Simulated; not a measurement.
# The cost of calculations on C3H6Ge

C3H6Ge (SMILES [GeH3][C]1=CC1) has 10 atoms, and is taken here as neutral and with spin multiplicity 1. A run at the CCSD(T)/def2-TZVPP level (225 basis functions) took 99 s, on 4 threads of an Arm Neoverse V2. Every run below took under five minutes.

Neighbour distances: Ge–C 1.91 Å, C–C 1.29 to 1.52 Å, Ge–H 1.54 Å, C–H 1.08 to 1.09 Å. Single points, computed with an electronic-structure code. Each run used 4 threads of an Arm Neoverse V2.

| Method | Basis | Energy (hartree) | Correlation energy (hartree) | HOMO–LUMO gap (eV) | Dipole (D) | Wall time | Notes |
| --- | --- | --- | --- | --- | --- | --- | --- |
| PBE-D4 | def2-TZVPP (225 functions) | −2194.39774 | – | 4.76 | 0.42 | 1.8 s | also forces |
| r²SCAN-D4 | def2-TZVPP (225 functions) | −2194.78823 | – | 5.15 | 0.44 | 4.0 s | also forces |
| PBE0-D4 | def2-TZVPP (225 functions) | −2194.46743 | – | 6.90 | – | 2.3 s |  |
| ωB97M-V | def2-TZVPP (225 functions) | −2194.68992 | – | 11.21 | 0.46 | 9.0 s | also forces |
| ωB97X-V | def2-TZVPP (225 functions) | −2194.64732 | – | 11.45 | – | 6.0 s |  |
| B2PLYP | def2-TZVPP (225 functions) | −2194.38975 | – | – | – | 3.9 s | 12 frozen orbitals |
| MP2 | def2-QZVPP (440 functions) | −2193.48771 | −1.03747 | – | – | 18 s | 12 frozen orbitals |
| CCSD(T) | def2-TZVPP (225 functions) | −2193.21056 | −0.80740 | – | – | 99 s | 12 frozen orbitals |

At the same numerical settings on the same kind of machine, r²SCAN-D4/def2-TZVPP took about 2.2 times as long as PBE-D4/def2-TZVPP, and ωB97M-V/def2-TZVPP about 5.0 times. No ratio to PBE-D4/def2-TZVPP is drawn for the other higher levels, since the runs differ in settings.

Neighbour distances at the start: Ge–C 1.86 Å, C–C 1.44 to 1.49 Å, Ge–H 1.58 to 1.60 Å, C–H 1.05 to 1.14 Å. Geometry optimisations, computed with an electronic-structure code.

| Method | Basis | Energy (hartree) | Dipole (D) | Wall time | Hardware |
| --- | --- | --- | --- | --- | --- |
| PBE-D4 | def2-SVP (104 functions) | −2194.00760 | 0.47 | 7.0 s | 4 threads, Arm Neoverse V2 |
| r²SCAN-D4 | def2-mTZVP (111 functions) | −2194.76614 | 0.46 | 20 s | 2 threads, Intel Xeon Platinum 8375C (Ice Lake) |
| PBE0-D4 | def2-SVP (104 functions) | −2194.08104 | 0.47 | 45 s | 2 threads, AMD EPYC 7B13 (Zen 3) |

No ratio to PBE-D4/def2-SVP is drawn for r²SCAN-D4/def2-mTZVP or PBE0-D4/def2-SVP, since the runs differ in hardware and settings.

The CCSD(T)/def2-TZVPP run was launched with `dft run in.yaml --threads 4 --pin off --events-out ev --progress --plain --max-ram 10444MiB`.

Each time is the wall time of a single run on a shared host, where other jobs can slow it. The program was a development build of December 2026, and later builds may differ in speed. Unless noted, its times include a search for a lower state from other starts. The results hold for the settings shown, and need not be converged.
